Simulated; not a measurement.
# Si126: results and run times by method

The system is a supercell of composition Si126 with a charge of −3 per cell. A run at the r²SCAN level (126 atoms, 1×1×1 shifted k mesh) needed 32 s, on one NVIDIA H100 GPU and 4 threads of an AMD EPYC 7R13 (Zen 3). Every run below took under a minute.

Cell: 126 atoms, edges of 15.366 Å, angles of 60°, 20.36 Å³ per atom. Single point with forces, populations and analysis of states, computed with an electronic-structure code. Settings: plane waves to 500 eV with PAW; a 1×1×1 shifted k mesh; spin-polarised; symmetry off. r²SCAN took 32 s on one NVIDIA H100 GPU and 4 threads of an AMD EPYC 7R13 (Zen 3). Result: no gap, largest force 0.257 eV/Å, net moment 0.47 μB.

Starting cell: 126 atoms, edges of 15.366 Å, angles of 60°, 20.36 Å³ per atom. Its atoms' positions may differ from those above. Relaxation of the atoms, computed with an electronic-structure code. Further output: populations and fields on a grid. Settings: plane waves to 420 eV with PAW; a 1×1×1 shifted k mesh; spin-polarised; symmetry off. PBEsol took 24 s on one NVIDIA H100 GPU and 4 threads of an AMD EPYC 7R13 (Zen 3). Result: no gap, net moment 0.03 μB.

The r²SCAN run was launched with `dft run in.yaml --threads 4 --pin off --max-ram 42750MiB --runs-dir r --events-out ev --progress --plain --backend cuda --devices 0, --max-vram 37GiB`.

Each time is the wall time of a single run on a host shared with other jobs, which makes it rough. Other jobs may have used the GPU too. The program was a development build of December 2026, and later builds may differ in speed. With spin, its times can include a search for a lower state. The 1×1×1 mesh is coarse, and a denser one would cost more. Some runs may not have reached the lowest state. The results hold for the settings shown, and need not be converged.
